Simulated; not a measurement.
# What PBE and r²SCAN cost for Cr2CdSe4

The system is a crystal of composition Cr2CdSe4. A run at the r²SCAN level (14 atoms, 6×6×6 k mesh) finished in 16 s, on 4 threads of an AMD EPYC 9R14 (Zen 4).

Cell: 14 atoms, space group Fd-3m, edges of 7.594 Å, angles of 60°, 22.12 Å³ per atom. Single points with forces and stress, computed with an electronic-structure code.
- PBE+U (plane waves to 420 eV with PAW; 3×3×3 mesh; U = 3.7 eV on Cr; spin-polarised; also populations): 15 s on 4 threads of an Intel Xeon Platinum 8488C (Sapphire Rapids); gap 0.31 eV, pressure 4.8 GPa, largest force 0.126 eV/Å, net moment 12.00 μB
- r²SCAN (plane waves to 500 eV with PAW (an earlier set); 6×6×6 mesh; no spin polarisation): 16 s on 4 threads of an AMD EPYC 9R14 (Zen 4); no gap, pressure −3.6 GPa, largest force 0.328 eV/Å

No cost ratio is given, since the runs differ in hardware and settings.

The r²SCAN run was launched with `dft run input.yaml --threads 4 --pin off --max-ram 10240MiB --backend cpu --events-out ev --progress --plain --runs-dir out`.

Each time is the wall time of a single run on a shared host, where other jobs can slow it. The times of the program are those of a development build of December 2026. With spin, its times can include a search for a lower state. Gaps are read on the k mesh, which can miss the band edges. The results hold for the settings shown, and need not be converged.
